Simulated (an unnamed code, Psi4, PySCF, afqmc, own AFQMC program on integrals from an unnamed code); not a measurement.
The cost of calculations on SiHCl3

SiHCl3 (SMILES Cl[SiH](Cl)Cl) has 5 atoms, and is taken here as neutral and with spin multiplicity 1.

Neighbour distances: Si–Cl 2.03 Å, Si–H 1.47 Å. Single points, run with the unnamed code.

Method    Basis                      Energy (hartree)  Correlation energy (hartree)  HOMO–LUMO gap (eV)  Wall time  Hardware                                       Notes
PBE       def2-SVPD (113 functions)  −1669.62042       –                             6.75                4.8 s      1 thread, Intel Xeon 6975P-C (Granite Rapids)
SVWN5     def2-SVPD (113 functions)  −1664.73303       –                             6.66                3.6 s      1 thread, Intel Xeon 6975P-C (Granite Rapids)
r²SCAN    def2-SVPD (113 functions)  −1670.22988       –                             7.58                9.0 s      1 thread, Intel Xeon 6975P-C (Granite Rapids)
HF        def2-SVPD (113 functions)  −1667.66359       –                             14.90               2.8 s      1 thread, Intel Xeon 6975P-C (Granite Rapids)
HSE06     def2-SVPD (113 functions)  −1669.73554       –                             8.34                6.6 s      1 thread, Intel Xeon 6975P-C (Granite Rapids)
ωB97M-V   def2-SVPD (113 functions)  −1670.26603       –                             12.89               38 s       1 thread, Intel Xeon 6975P-C (Granite Rapids)
ωB97X     def2-SVPD (113 functions)  −1670.33330       –                             13.64               20 s       1 thread, Intel Xeon 6975P-C (Granite Rapids)
PBE-QIDH  def2-SVPD (113 functions)  −1669.37988       –                             –                   8.7 s      1 thread, Intel Xeon 6975P-C (Granite Rapids)  20 frozen orbitals
MP2       def2-SVPD (113 functions)  −1668.19336       −0.52977                      –                   3.6 s      1 thread, Intel Xeon 6975P-C (Granite Rapids)  20 frozen orbitals
RPA@PBE   def2-SVPD (113 functions)  −1668.48669       −0.85963                      –                   7.5 s      1 thread, Intel Xeon 6975P-C (Granite Rapids)  20 frozen orbitals
CCSD(T)   def2-SVPD (113 functions)  −1668.25189       −0.58830                      –                   19 s       1 thread, Intel Xeon 6975P-C (Granite Rapids)  20 frozen orbitals
CCSDT     STO-3G (37 functions)      −1650.14166       −0.06368                      –                   0.70 s     1 thread, Arm Neoverse V2                      20 frozen orbitals
CCSDT(Q)  STO-3G (37 functions)      −1650.14165       −0.06368                      –                   0.80 s     1 thread, Arm Neoverse V2                      20 frozen orbitals
CCSDTQ    STO-3G (37 functions)      −1650.14165       −0.06368                      –                   19 s       1 thread, Arm Neoverse V2                      20 frozen orbitals
full CI   STO-3G (37 functions)      −1650.14165       –                             –                   16 s       1 thread, Arm Neoverse V2                      20 frozen orbitals

On like hardware and at like settings, r²SCAN/def2-SVPD took about 1.9 times as long as PBE/def2-SVPD, HSE06/def2-SVPD about 1.4 times and PBE-QIDH/def2-SVPD about 1.8 times. No ratio to PBE/def2-SVPD is drawn for some of the others, because of different hardware or settings or possibly different loads on the hosts. MP2/def2-SVPD gives 90 % of the correlation energy of CCSD(T)/def2-SVPD.

Another geometry was used too. Neighbour distances: Si–Cl 2.04 Å, Si–H 1.48 Å. Single point, run with afqmc (an in-house AFQMC program). Settings: def2-TZVP (154 functions); 26 correlated electrons; integrals made beforehand. AFQMC/CISD (phaseless, with the CISD trial state; statistical error 0.35 millihartree) on one NVIDIA H100 GPU and 2 threads of an AMD EPYC 7R13 (Zen 3). Result: energy −1668.98143 hartree.

Neighbour distances: Si–Cl 2.03 Å, Si–H 1.47 Å. Single points, computed with Psi4 1.11. Settings: def2-SVPD (113 functions).

Method      Energy (hartree)  Correlation energy (hartree)  HOMO–LUMO gap (eV)  Dipole (D)  Hardware                                             Notes
PBE         −1669.62042       –                             6.75                0.81        1 thread, AMD EPYC 9R45 (Zen 5)
r²SCAN      −1670.22961       –                             7.58                0.84        1 thread, AMD EPYC 9R45 (Zen 5)                      also forces
HF          −1667.66359       –                             14.90               1.01        1 thread, Intel Xeon Platinum 8259CL (Cascade Lake)  also forces
ωB97M-V     −1670.26603       –                             12.89               0.89        1 thread, AMD EPYC 9R45 (Zen 5)
DSD-PBEP86  −1669.04389       –                             –                   –           1 thread, AMD EPYC 9R45 (Zen 5)                      20 frozen orbitals; density fitting for correlation
MP2         −1668.19336       −0.52977                      –                   –           1 thread, Intel Xeon Platinum 8259CL (Cascade Lake)  20 frozen orbitals
MP3         −1668.23507       −0.57148                      –                   –           1 thread, AMD EPYC 9R45 (Zen 5)                      20 frozen orbitals
CCSD(T)     −1668.25189       −0.58830                      –                   –           1 thread, Intel Xeon 6975P-C (Granite Rapids)        20 frozen orbitals

No ratio to PBE is drawn for the higher levels, because of different hardware or settings or possibly different loads on the hosts. MP2 gives 90 % of the correlation energy of CCSD(T).

The geometry is the same as just above. Single points, computed with PySCF 2.14.0.

Method   Basis                      Energy (hartree)  Correlation energy (hartree)  HOMO–LUMO gap (eV)  Dipole (D)  Hardware                                                Notes
PBE      def2-SVPD (113 functions)  −1669.62042       –                             6.75                0.81        1 thread, Arm Neoverse V1
r²SCAN   def2-SVPD (113 functions)  −1670.22986       –                             7.58                0.84        1 thread, Arm Neoverse V1
HF       def2-SVPD (113 functions)  −1667.66359       –                             14.90               1.01        1 thread, Intel Xeon at 2.5 GHz (Skylake/Cascade Lake)  also forces
B3LYP    def2-SVPD (113 functions)  −1670.39529       –                             8.54                0.87        1 thread, Arm Neoverse V1
B2PLYP   def2-SVPD (113 functions)  −1669.78329       –                             –                   –           1 thread, Arm Neoverse V1                               20 frozen orbitals
MP2      6-311+G** (126 functions)  −1668.69464       −0.49937                      –                   –           1 thread, Intel Xeon at 2.5 GHz (Skylake/Cascade Lake)  20 frozen orbitals; also forces
CCSD(T)  def2-SVPD (113 functions)  −1668.25189       −0.58830                      –                   –           1 thread, Arm Neoverse V1                               20 frozen orbitals

The AFQMC/CISD/def2-TZVP run was launched with:
    afqmc ham --method phaseless --trial cisd --walkers 1200 --populations 20 --least-time 60 --time-step 0.005 --steps-per-block 50 --equilibration-blocks 28 --max-blocks 4000 --target-error 0.0003 --factor-cut 1e-05 --seed 2636 --release-times 0.21,0.42,0.63,0.9 --release-step 0.03 --release-every 5 --taylor-order 6

Each time is the wall time of a single run on a shared host, where other jobs can slow it. The times of the unnamed code are those of a development build of December 2026. Unless noted, its times include a search for a lower state from other starts. Results belong to these settings; their convergence is not shown here.
